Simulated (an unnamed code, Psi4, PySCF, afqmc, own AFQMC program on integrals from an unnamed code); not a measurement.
# CH2Se at 20 levels of theory: results, times and hardware

CH2Se (SMILES C=[Se]) has 4 atoms, and is taken here as neutral and with spin multiplicity 3, which need not be its ground state. A run at the AFQMC/CISD/cc-pVDZ level (51 basis functions) finished in afqmc, building on an earlier run.

Neighbour distances: C–Se 1.74 Å, C–H 1.09 Å. Single points, computed with the unnamed code. Settings: unrestricted.

| Method | Basis | Energy (hartree) | Correlation energy (hartree) | Wall time | Hardware | Notes |
| --- | --- | --- | --- | --- | --- | --- |
| PBE | def2-TZVPP (107 functions) | −2440.36547 | – | 7.2 s | 1 thread, Arm Neoverse V2 |  |
| revPBE | def2-TZVPP (107 functions) | −2440.57421 | – | 7.5 s | 1 thread, Arm Neoverse V2 |  |
| r²SCAN | def2-TZVPP (107 functions) | −2440.74762 | – | 13 s | 1 thread, Arm Neoverse V2 |  |
| HF | def2-TZVPP (107 functions) | −2438.82272 | – | 6.0 s | 1 thread, Arm Neoverse V2 |  |
| HSE06 | def2-TZVPP (107 functions) | −2440.44894 | – | 9.6 s | 1 thread, Arm Neoverse V2 |  |
| PBE0 | def2-TZVPP (107 functions) | −2440.44829 | – | 10 s | 1 thread, Arm Neoverse V2 |  |
| ωB97M-V | def2-TZVPP (107 functions) | −2440.62151 | – | 71 s | 1 thread, Arm Neoverse V2 |  |
| PBE-QIDH | def2-TZVPP (107 functions) | −2440.12096 | – | 15 s | 1 thread, Arm Neoverse V2 | 10 frozen orbitals |
| MP2 | def2-TZVPP (107 functions) | −2439.21652 | −0.39380 | 6.6 s | 1 thread, Arm Neoverse V2 | 10 frozen orbitals |
| RPA@PBE0 | def2-TZVPP (107 functions) | −2439.39549 | −0.58997 | 15 s | 1 thread, Arm Neoverse V2 | 10 frozen orbitals |
| CCSD(T) | def2-TZVPP (107 functions) | −2439.25470 | −0.43198 | 79 s | 1 thread, Arm Neoverse V2 | 10 frozen orbitals |
| CCSDT | STO-3G (25 functions) | −2412.10945 | −0.06974 | 1.8 s | 1 thread, Arm Neoverse V1 | 10 frozen orbitals |
| CCSDT(Q) | STO-3G (25 functions) | −2412.10949 | −0.06978 | 2.8 s | 1 thread, Arm Neoverse V1 | 10 frozen orbitals |
| full CI | STO-3G (25 functions) | −2412.10948 | – | 9.0 s | 1 thread, Arm Neoverse V1 | 10 frozen orbitals |

No ratio to PBE/def2-TZVPP is drawn for the higher levels, because of different hardware or settings or searches for a lower state. MP2/def2-TZVPP gives 91 % of the correlation energy of CCSD(T)/def2-TZVPP.

The geometry is the same as above. Single points, run with Psi4 1.11. Settings: def2-TZVPP (107 functions); unrestricted.

| Method | Energy (hartree) | Correlation energy (hartree) | Dipole (D) | Notes |
| --- | --- | --- | --- | --- |
| SVWN5 | −2436.99101 | – | 0.33 | also forces |
| r²SCAN | −2440.74719 | – | 0.49 | also forces |
| HF | −2438.82272 | – | 0.79 | also forces |
| PBE0 | −2440.44829 | – | 0.40 | also forces |
| DSD-PBEP86 | −2439.86683 | – | – | 10 frozen orbitals; density fitting for correlation |
| MP2 | −2439.21652 | −0.39380 | – | 10 frozen orbitals |
| MP3 | −2439.23221 | −0.40949 | – | 10 frozen orbitals |
| CCSD | −2439.23924 | −0.41653 | – | 10 frozen orbitals |

MP2 gives 95 % of the correlation energy of CCSD.

Neighbour distances: C–Se 1.74 Å, C–H 1.09 Å. Single point, run with afqmc (an in-house AFQMC program). Settings: cc-pVDZ (51 functions); unrestricted; 12 correlated electrons; integrals made beforehand. AFQMC/CISD (phaseless, with the CISD trial state; statistical error 0.42 millihartree) result: energy −2439.02889 hartree.

Neighbour distances: C–Se 1.74 Å, C–H 1.09 Å. Single points, computed with PySCF 2.14.0. Settings: def2-TZVPP (107 functions); unrestricted. Hardware for each run: 1 thread of an Arm Neoverse V1.

| Method | Energy (hartree) | Dipole (D) | Notes |
| --- | --- | --- | --- |
| PBE | −2440.36547 | 0.31 |  |
| r²SCAN | −2440.74761 | 0.49 |  |
| PBE0 | −2440.44829 | 0.40 |  |
| B2PLYP | −2440.36339 | – | 10 frozen orbitals |

The AFQMC/CISD/cc-pVDZ run was launched with `afqmc ham --method phaseless --trial cisd --walkers 60 --populations 1 --least-time 40 --time-step 0.005 --steps-per-block 50 --equilibration-blocks 28 --max-blocks 300 --target-error 0.00042 --factor-cut 1e-05 --start spin_pure --seed 4443 --release-times 0.24,0.51,0.99,1.62,2.4 --release-step 0.03 --release-every 4 --taylor-order 6`.

Each time is the wall time of a single run on a shared host, where other jobs can slow it. The unnamed code was a development build of December 2026, and later builds may differ in speed. Unless noted, its times include a search for a lower state from other starts. Results belong to these settings; their convergence is not shown here.
